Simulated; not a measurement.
# C2H4BFZn at 2 levels of theory: results, times and hardware

C2H4BFZn has 9 atoms, and is taken here as neutral and with spin multiplicity 1. A run at the r²SCAN-D4/def2-SVP level (107 basis functions) took 2.3 s, on 2 threads of an Intel Xeon at 2.7 GHz.

Neighbour distances include: Zn–B 2.06 Å, B–F 1.37 Å, C–C 1.55 Å, B–C 1.55 Å. Single points, run with an electronic-structure code. Hardware for each run: 2 threads of an Intel Xeon at 2.7 GHz.

| Method | Basis | Energy (hartree) | Wall time | Notes |
| --- | --- | --- | --- | --- |
| r²SCAN-D4 | def2-SVP (107 functions) | −1982.16094 | 2.3 s | no search from other starts |
| HF | STO-3G (42 functions) | −1956.77652 | 2.2 s |  |

No ratio is drawn from the two times, since the runs differ in settings.

The r²SCAN-D4/def2-SVP run was launched with `dft run input.yaml --threads 2 --pin off --max-ram 4350MiB --events-out events.jsonl --progress --plain --runs-dir runs`.

Each time is the wall time of a single run on a shared host, where other jobs can slow it. The program was a development build of December 2026, and later builds may differ in speed. Unless noted, its times include a search for a lower state from other starts. The results hold for the settings shown, and need not be converged.
